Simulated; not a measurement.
# How long does LC-ωPBE take for C2H3FO2Zr?

C2H3FO2Zr (SMILES C#[C][Zr]([OH])([OH])[F]) has 9 atoms, and is taken here as neutral and with spin multiplicity 3, which need not be its ground state. A run at the LC-ωPBE/x2c-TZVPPall level (276 basis functions) took 49 s, on 4 threads of an Arm Neoverse V1.

Neighbour distances include: Zr–F 1.91 Å, Zr–O 1.91 Å, Zr–C 2.20 Å, C–C 1.21 Å. Single point, computed with an electronic-structure code. Settings: x2c-TZVPPall (276 functions); restricted open-shell. LC-ωPBE took 49 s on 4 threads of an Arm Neoverse V1. Result: energy −3926.48333 hartree.

Another geometry was used too. Neighbour distances include: Zr–F 1.83 Å, Zr–O 1.83 Å, Zr–C 2.11 Å, C–C 1.17 Å. The geometry need not be a minimum. Single point with forces, computed with an electronic-structure code. Settings: STO-3G (55 functions); unrestricted. LDA took 21 s on 4 threads of an Arm Neoverse V1. Result: energy −3821.79918 hartree, dipole 3.22 D.

The LC-ωPBE/x2c-TZVPPall run was launched with `dft run in.yaml --threads 4 --pin off --events-out ev --progress --plain --max-ram 10444MiB`.

Times are wall-clock times, each measured once on a host shared with other jobs, which makes it rough. The times of the program are those of a development build of December 2026. Unless noted, its times include a search for a lower state from other starts. Results belong to these settings; their convergence is not shown here.
